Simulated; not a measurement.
# SiHO2 at 10 levels of theory: results, times and hardware

SiHO2 has 4 atoms, and is taken here as neutral and with spin multiplicity 2. A run at the CCSD(T)/def2-SVP level (51 basis functions) took 2.8 s, on 1 thread of an Arm Neoverse V1.

Neighbour distances: Si–O 1.67 Å, Si–H 1.52 Å. Single points, computed with an electronic-structure code. Settings: unrestricted.

| Method | Basis | Energy (hartree) | Correlation energy (hartree) | Wall time | Hardware | Notes |
| --- | --- | --- | --- | --- | --- | --- |
| PBE | cc-pVDZ (51 functions) | −440.14966 | – | 7.5 s | 1 thread, Arm Neoverse V1 |  |
| r²SCAN | cc-pVDZ (51 functions) | −440.34484 | – | 22 s | 1 thread, Arm Neoverse V1 |  |
| HF | cc-pVDZ (51 functions) | −439.18135 | – | 3.2 s | 1 thread, Arm Neoverse V1 |  |
| B3LYP | cc-pVDZ (51 functions) | −440.45365 | – | 9.0 s | 1 thread, Arm Neoverse V1 |  |
| PBE0 | cc-pVDZ (51 functions) | −440.14951 | – | 9.0 s | 1 thread, Arm Neoverse V1 |  |
| ωB97M-V | cc-pVDZ (51 functions) | −440.36861 | – | 41 s | 1 thread, Arm Neoverse V1 |  |
| B2PLYP | cc-pVDZ (51 functions) | −440.17463 | – | 18 s | 1 thread, Arm Neoverse V1 | 7 frozen orbitals |
| MP2 | cc-pVDZ (51 functions) | −439.55442 | −0.37307 | 0.66 s | 1 thread, Arm Neoverse V1 | no frozen orbitals; no search from other starts |
| RPA@PBE | cc-pVDZ (51 functions) | −439.80959 | −0.77171 | 11 s | 1 thread, Arm Neoverse V1 | 7 frozen orbitals |
| RPA@PBE | cc-pVTZ (108 functions) | −440.07598 | −0.96678 | 7.5 s | 1 × NVIDIA H100 + 2 threads, AMD EPYC 7R13 (Zen 3) | 7 frozen orbitals |
| CCSD(T) | def2-SVP (51 functions) | −439.38353 | −0.42363 | 2.8 s | 1 thread, Arm Neoverse V1 | 7 frozen orbitals; no search from other starts |

No ratio to PBE/cc-pVDZ is drawn for the higher levels, because of different hardware or settings or searches for a lower state. ⟨S²⟩ of the unrestricted determinant reaches 1.54, against 0.75 for a pure spin state. The T1 diagnostic reaches 0.067, so coupled cluster is less dependable here than usual.

The CCSD(T)/def2-SVP run was launched with `dft run in.yaml --threads 1 --pin off --events-out ev --progress --plain --max-ram 2393MiB`.

Each time is the wall time of a single run on a host shared with other jobs, which makes it rough. Other jobs may have used the GPU too. The program was a development build of December 2026, and later builds may differ in speed. Unless noted, its times include a search for a lower state from other starts. Results belong to these settings; their convergence is not shown here.
